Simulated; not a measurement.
CHInOSi at 2 levels of theory: results, times and hardware

CHInOSi (SMILES O=[Si]=[CH][In]) has 5 atoms, and is taken here as neutral and with spin multiplicity 3, which need not be its ground state. A run at the PBE0/def2-TZVPD level (185 basis functions) finished in 55 s, on 1 thread of an Intel Xeon 6975P-C (Granite Rapids). Every run below took under a minute.

Neighbour distances: In–C 2.24 Å, Si–O 1.53 Å, Si–C 1.69 Å, C–H 1.10 Å. Single point, computed with an electronic-structure code. Settings: def2-TZVPD (185 functions); unrestricted; core potential. PBE0 took 55 s on 1 thread of an Intel Xeon 6975P-C (Granite Rapids). Result: energy −593.24366 hartree.

Another geometry was used too. Neighbour distances: In–C 2.29 Å, Si–O 1.51 Å, Si–C 1.75 Å, C–H 1.09 Å. Single point, computed with an electronic-structure code. Settings: def2-SVP (77 functions); unrestricted; no search from other starts; core potential. r²SCAN-D4 took 4.2 s on 1 thread of an Intel Xeon 6975P-C (Granite Rapids). Result: energy −593.22602 hartree.

The PBE0/def2-TZVPD run was launched with:
    dft run input.yaml --threads 1 --pin off --max-ram 2610MiB --events-out events.jsonl --progress --plain --runs-dir runs

Each time is the wall time of a single run on a shared host, where other jobs can slow it. The program was a development build of December 2026, and later builds may differ in speed. Unless noted, its times include a search for a lower state from other starts. The results hold for the settings shown, and need not be converged.
